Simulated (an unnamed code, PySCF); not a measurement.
# How long does CCSD(T) take for C5H4N2OSe?

C5H4N2OSe (SMILES N#CC[Se]c1cnco1) has 13 atoms, and is taken here as neutral and with spin multiplicity 1. A run at the CCSD(T)/def2-SVP level (164 basis functions) took 63 s in the unnamed code, on 4 threads of an Arm Neoverse V2.

Neighbour distances include: C–Se 1.87 to 1.99 Å, C–O 1.35 to 1.38 Å, C–N 1.16 to 1.38 Å, C–C 1.37 to 1.45 Å. Single points, computed with the unnamed code. Each run used 4 threads of an Arm Neoverse V2.

| Method | Basis | Energy (hartree) | Correlation energy (hartree) | Wall time | Notes |
| --- | --- | --- | --- | --- | --- |
| MP2 | def2-TZVPP (352 functions) | −2777.03922 | −1.67193 | 12 s | 17 frozen orbitals |
| CCSD(T) | def2-SVP (164 functions) | −2776.09662 | −1.46280 | 63 s | 17 frozen orbitals |

No ratio is drawn from the two times, since the runs differ in settings.

Another geometry was used too. Neighbour distances include: C–Se 1.88 to 1.99 Å, C–O 1.34 to 1.35 Å, C–N 1.14 to 1.36 Å, C–C 1.37 to 1.43 Å. Single point, computed with PySCF 2.14.0 (with in-house routines). Settings: def2-SVP (164 functions); density fitting; continuum solvent, water; B3LYP. Result: energy −2778.63309 hartree, HOMO–LUMO gap 5.00 eV, dipole 2.83 D.

Another geometry was used too. Neighbour distances include: C–Se 1.88 to 2.01 Å, C–O 1.33 to 1.36 Å, C–N 1.14 to 1.36 Å, C–C 1.37 to 1.43 Å. Single point, computed with the unnamed code. Settings: def2-SVP (164 functions); no search from other starts. r²SCAN-D4 took 1.8 s on 4 threads of an Arm Neoverse V2. Result: energy −2778.38261 hartree.

The CCSD(T)/def2-SVP run was launched with `dft run input.yaml --threads 4 --pin off --max-ram 7830MiB --events-out events.jsonl --progress --plain --runs-dir runs`.

Each time is the wall time of a single run on a shared host, where other jobs can slow it. The times of the unnamed code are those of a development build of December 2026. Unless noted, its times include a search for a lower state from other starts. Results belong to these settings; their convergence is not shown here.
